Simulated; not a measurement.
# What r²SCAN and CCSD(T) cost for C4H4OS2

C4H4OS2 (SMILES Sc1cocc1S) has 11 atoms, and is taken here as neutral and with spin multiplicity 1. A run at the CCSD(T)/def2-SVP level (126 basis functions) finished in 46 s, on 2 threads of an Intel Xeon at 2.5 GHz (Skylake/Cascade Lake). Every run below took under a minute.

Neighbour distances include: C–S 1.77 Å, C–O 1.35 to 1.36 Å, C–C 1.37 to 1.45 Å, S–H 1.35 to 1.36 Å. Single points, run with an electronic-structure code. Hardware for each run: 2 threads of an Intel Xeon at 2.5 GHz (Skylake/Cascade Lake).
- MP2 (def2-TZVPP, 295 functions; 15 frozen orbitals): 31 s; energy −1025.00337 hartree, correlation energy −1.21307 hartree
- CCSD(T) (def2-SVP, 126 functions; 15 frozen orbitals): 46 s; energy −1024.30468 hartree, correlation energy −1.05231 hartree

No ratio is drawn from the two times, since the runs differ in settings.

Another geometry was used too. Neighbour distances include: C–S 1.75 to 1.76 Å, C–O 1.34 Å, C–C 1.37 to 1.43 Å, S–H 1.33 Å. Single point, run with an electronic-structure code. Settings: def2-SVP (126 functions); no search from other starts. r²SCAN-D4 took 5.4 s on 2 threads of an Intel Xeon at 2.5 GHz (Skylake/Cascade Lake). Result: energy −1025.80628 hartree, HOMO–LUMO gap 4.71 eV.

The CCSD(T)/def2-SVP run was launched with `dft run input.yaml --threads 2 --pin off --max-ram 5220MiB --events-out events.jsonl --progress --plain --runs-dir runs`.

Each time is the wall time of a single run on a host shared with other jobs, which makes it rough. The times of the program are those of a development build of December 2026. Unless noted, its times include a search for a lower state from other starts. Results belong to these settings; their convergence is not shown here.
